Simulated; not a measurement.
# How long does CCSD(T) take for CH7AlOSi2?

CH7AlOSi2 has 12 atoms, and is taken here as neutral and with spin multiplicity 1. A run at the CCSD(T)/def2-TZVPP level (286 basis functions) needed 4.0 min, on 4 threads of an Arm Neoverse V1.

Neighbour distances include: Al–Si 2.49 Å, Si–O 1.67 Å, Al–O 1.73 Å, Si–C 1.85 to 1.89 Å. Single points, run with an electronic-structure code. Hardware for each run: 4 threads of an Arm Neoverse V1.

| Method | Basis | Energy (hartree) | Correlation energy (hartree) | HOMO–LUMO gap (eV) | Dipole (D) | Wall time | Notes |
| --- | --- | --- | --- | --- | --- | --- | --- |
| PBE-D4 | def2-TZVPP (286 functions) | −938.54182 | – | 4.67 | 1.58 | 4.1 s | also forces |
| r²SCAN-D4 | def2-TZVPP (286 functions) | −938.97929 | – | 5.24 | 1.63 | 8.5 s | also forces |
| PBE0-D4 | def2-TZVPP (286 functions) | −938.63308 | – | 6.59 | – | 5.0 s |  |
| ωB97M-V | def2-TZVPP (286 functions) | −939.01012 | – | 10.29 | 1.68 | 20 s | also forces |
| ωB97X-V | def2-TZVPP (286 functions) | −938.95170 | – | 10.75 | – | 14 s |  |
| B2PLYP | def2-TZVPP (286 functions) | −938.67156 | – | – | – | 9.0 s | 17 frozen orbitals |
| MP2 | def2-QZVPP (534 functions) | −937.57492 | −0.78399 | – | – | 36 s | 17 frozen orbitals |
| CCSD(T) | def2-TZVPP (286 functions) | −937.57076 | −0.81098 | – | – | 4.0 min | 17 frozen orbitals |

On like hardware and at like settings, r²SCAN-D4/def2-TZVPP took about 2.1 times as long as PBE-D4/def2-TZVPP, and ωB97M-V/def2-TZVPP about 4.9 times. No ratio to PBE-D4/def2-TZVPP is drawn for the other higher levels, since the runs differ in settings.

The CCSD(T)/def2-TZVPP run was launched with `dft run in.yaml --threads 4 --pin off --events-out ev --progress --plain --max-ram 10444MiB`.

Each time is the wall time of a single run on a host shared with other jobs, which makes it rough. The program was a development build of December 2026, and later builds may differ in speed. Unless noted, its times include a search for a lower state from other starts. Results belong to these settings; their convergence is not shown here.
